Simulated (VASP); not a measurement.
# What PBE and r²SCAN cost for Bi3AsSe3

The system is a crystal of composition Bi3AsSe3. A run at the r²SCAN level (7 atoms, 6×6×6 k mesh) finished in 14 min in VASP, with 1 MPI rank on an AMD EPYC (Zen 5).

Cell: 7 atoms, space group R3m, edges of 6.206 Å, angles of 105.9°, 29.28 Å³ per atom. Single point with forces and stress, computed with VASP 6.6.1. Settings: plane waves to 500 eV with PAW (As, Bi_d, Se); a 6×6×6 k mesh; no spin polarisation. PBE took 6.1 min with 1 MPI rank on a virtual AMD Turin. Result: no gap, pressure 1.2 GPa, largest force 2.235 eV/Å.

The forces show that the atoms are well away from equilibrium. A busy host probably lengthened the run of PBE.

Another cell: 7 atoms, space group R3m, edges of 6.303 Å, angles of 105.9°, 30.66 Å³ per atom. Single point with forces and stress, run with VASP 6.6.1. Settings: plane waves to 550 eV with PAW (As, Bi_d, Se); a 6×6×6 k mesh; no spin polarisation. r²SCAN took 14 min with 1 MPI rank on an AMD EPYC (Zen 5). Result: no gap, pressure −2.0 GPa, largest force 1.338 eV/Å.

The forces show that the atoms are well away from equilibrium. The time of r²SCAN includes a first step with PBE, which took 3.3 min.

Each step of the r²SCAN run was launched with `mpirun -np 1 vasp_std > vasp.out`.

Each time is the wall time of a single run on a host shared with other jobs, which makes it rough. The results hold for the settings shown, and need not be converged.
